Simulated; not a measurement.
Timings for C2H7AlOS: PBE, CCSD(T) and more

C2H7AlOS has 12 atoms, and is taken here with a charge of +1 and with spin multiplicity 2. A run at the CCSD(T)/def2-TZVPP level (275 basis functions) finished in 14 s, on one NVIDIA H100 GPU and 2 threads of an AMD EPYC 7R13 (Zen 3). Every run below took under a minute.

Neighbour distances include: Al–S 2.20 Å, Al–O 1.69 Å, Al–C 1.95 Å, C–C 1.53 Å. Single points, computed with an electronic-structure code. Settings: unrestricted. Each one ran with one NVIDIA H100 GPU and 2 threads of an AMD EPYC 7R13 (Zen 3).

Method     Basis                       Energy (hartree)  Correlation energy (hartree)  Wall time  Notes
PBE-D4     def2-TZVPP (275 functions)  −795.63258        –                             4.8 s
r²SCAN-D4  def2-TZVPP (275 functions)  −795.98686        –                             8.0 s
B3LYP-D4   def2-TZVPP (275 functions)  −796.17896        –                             6.0 s
PBE0-D4    def2-TZVPP (275 functions)  −795.68937        –                             6.5 s
ωB97M-V    def2-TZVPP (275 functions)  −795.99580        –                             17 s
B2PLYP     def2-TZVPP (275 functions)  −795.74026        –                             8.0 s      13 frozen orbitals
MP2        def2-QZVPP (521 functions)  −794.89508        −0.86923                      13 s       13 frozen orbitals
CCSD(T)    def2-TZVPP (275 functions)  −794.89547        −0.89555                      14 s       13 frozen orbitals

No ratio to PBE-D4/def2-TZVPP is drawn for the higher levels, because of different settings or searches for a lower state. A busy host probably lengthened several of these runs.

The CCSD(T)/def2-TZVPP run was launched with:
    dft run in.yaml --threads 2 --pin off --events-out ev --progress --plain --max-ram 22528MiB --backend cuda --devices 0, --max-vram 18GiB

Each time is the wall time of a single run on a shared host, where other jobs can slow it. Other jobs may have used the GPU too. The program was a development build of December 2026, and later builds may differ in speed. Unless noted, its times include a search for a lower state from other starts. The results hold for the settings shown, and need not be converged.
